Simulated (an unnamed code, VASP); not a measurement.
What HSE06 cost for Ag2Cl2

The system is an interface cell of composition Ag2Cl2. A run at the HSE06 level (4 atoms, 4×4×2 k mesh) needed 9.6 s in the unnamed code, on one NVIDIA H100 GPU and 2 threads of an AMD EPYC 7R13 (Zen 3).

Cell: 4 atoms, edges of 3.852, 3.852 and 5.448 Å, angles of 90°. Single points with forces, populations and analysis of states, run with the unnamed code. Settings: a 4×4×2 k mesh; no spin polarisation. Each one ran with one NVIDIA H100 GPU and 2 threads of an AMD EPYC 7R13 (Zen 3).

Method  Basis        Gap (eV)  Wall time  Notes
r²SCAN  PAW, 500 eV  1.48      11 s       also fields on a grid
HSE06   PAW, 420 eV  2.39      9.6 s

No cost ratio is given, since the runs differ in settings.

The cell is the same as above. Single point with forces, stress and fields on a grid, run with VASP 6.6.1. Settings: plane waves to 400 eV with PAW (Ag, Cl); a 6×6×4 k mesh; no spin polarisation; PBEsol with 1 MPI rank on an Intel Xeon Platinum 8481C (Sapphire Rapids). Result: gap 0.72 eV.

The HSE06 run was launched with:
    dft run in.yaml --threads 2 --pin off --max-ram 30400MiB --runs-dir r --events-out ev --progress --plain --backend cuda --devices 0, --max-vram 18GiB

Times are wall-clock times, each measured once on a shared host, where other jobs can slow it. Other jobs may have used the GPU too. The times of the unnamed code are those of a development build of December 2026. Gaps lie between the cell's highest filled and lowest empty level on the k mesh. Results belong to these settings; their convergence is not shown here.
